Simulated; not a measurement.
How long does CCSD(T) take for AlBN2H4?

AlBN2H4 has 8 atoms, and is taken here as neutral and with spin multiplicity 1. A run at the CCSD(T)/def2-TZVP level (154 basis functions) took 50 s, on 1 thread of an Intel Xeon at 2.5 GHz (Skylake/Cascade Lake). Every run below took under a minute.

Neighbour distances: Al–N 1.76 Å, B–N 1.28 to 1.37 Å, Al–H 1.55 Å, N–H 1.00 Å. Single points, run with an electronic-structure code. Each one ran with 1 thread of an Intel Xeon at 2.5 GHz (Skylake/Cascade Lake).

Method     Basis                    Energy (hartree)  Wall time  Notes
r²SCAN-D4  def2-SVP (80 functions)  −378.97194        4.2 s      no search from other starts
HF         STO-3G (28 functions)    −373.25586        0.68 s

No cost ratio is given, since the runs differ in settings.

Another geometry was used too. Neighbour distances: Al–N 1.77 Å, B–N 1.27 to 1.39 Å, Al–H 1.59 Å, N–H 1.01 Å. Single point, computed with an electronic-structure code. Settings: def2-TZVP (154 functions). CCSD(T) (8 frozen orbitals) took 50 s on 1 thread of an Intel Xeon at 2.5 GHz (Skylake/Cascade Lake). Result: energy −378.59247 hartree, correlation energy −0.61654 hartree.

The CCSD(T)/def2-TZVP run was launched with:
    dft run input.yaml --threads 1 --pin off --max-ram 2610MiB --events-out events.jsonl --progress --plain --runs-dir runs

Times are wall-clock times, each measured once on a shared host, where other jobs can slow it. The program was a development build of December 2026, and later builds may differ in speed. Unless noted, its times include a search for a lower state from other starts. Results belong to these settings; their convergence is not shown here.
